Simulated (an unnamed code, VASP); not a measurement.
# SnH2 at 2 levels of theory: results, times and hardware

The system is a crystal of composition SnH2. A relaxation of cell and atoms at the r²SCAN level (6 atoms, 6×6×6 k mesh) needed 8.7 s in the unnamed code, on 2 threads of an Arm Neoverse V2.

Starting cell: 6 atoms, space group Fd-3m, edges of 4.643 Å, angles of 60°, 11.80 Å³ per atom. Relaxation of cell and atoms, computed with the unnamed code. Settings: plane waves to 500 eV with PAW; a 6×6×6 k mesh; no spin polarisation. r²SCAN took 8.7 s on 2 threads of an Arm Neoverse V2. Result: relaxed volume 11.89 Å³/atom, no gap.

Another cell: 6 atoms, space group Fd-3m, edges of 4.677 Å, angles of 60°, 12.05 Å³ per atom. Single point with fields on a grid, computed with VASP 6.6.1. Settings: plane waves to 500 eV with PAW (H, Sn_d); a 3×3×3 k mesh; no spin polarisation; PBE with 1 MPI rank on an Intel Xeon. Result: no gap, pressure −0.2 GPa.

The r²SCAN run was launched with `dft run input.yaml --threads 2 --pin off --max-ram 5120MiB --backend cpu --events-out ev --progress --plain --runs-dir out`.

Each time is the wall time of a single run on a shared host, where other jobs can slow it. The unnamed code was a development build of December 2026, and later builds may differ in speed. The 3×3×3 mesh is coarse, and a denser one would cost more. Results belong to these settings; their convergence is not shown here.
